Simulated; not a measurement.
# SrIn31O48: results and run times by method

The system is a supercell of composition SrIn31O48 with a charge of −1 per cell. A run at the HSE06 level (80 atoms, 1×1×1 k mesh) took 57 s, on 8 threads of an AMD EPYC 9R45 (Zen 5), building on an earlier run. Every run below took under a minute.

Cell: 80 atoms, edges of 10.289 Å, angles of 90°, 13.61 Å³ per atom. Single points with forces, run with an electronic-structure code. Settings: a 1×1×1 k mesh; no spin polarisation. Hardware for each run: 8 threads of an AMD EPYC 9R45 (Zen 5).
- PBE (plane waves to 420 eV with PAW (an earlier set); started from an earlier run): 2.4 s; gap 1.01 eV, largest force 0.003 eV/Å
- r²SCAN (plane waves to 500 eV with PAW (an earlier set)): 8.3 s; gap 1.50 eV, largest force 0.282 eV/Å
- HSE06 (plane waves to 420 eV with PAW (an earlier set); started from an earlier run; also populations and analysis of states): 57 s; gap 2.46 eV, largest force 0.365 eV/Å

No ratio to PBE is drawn for r²SCAN or HSE06, since the runs differ in settings. From PBE to HSE06 the gap goes from 1.01 to 2.46 eV.

The HSE06 run was launched with `dft run input.yaml --threads 8 --pin off --max-ram 19783MiB --backend cpu --events-out ev --progress --plain --runs-dir out`.

Times are wall-clock times, each measured once on a shared host, where other jobs can slow it. The program was a development build of December 2026, and later builds may differ in speed. Gaps lie between the cell's highest filled and lowest empty level on the k mesh. The results hold for the settings shown, and need not be converged.
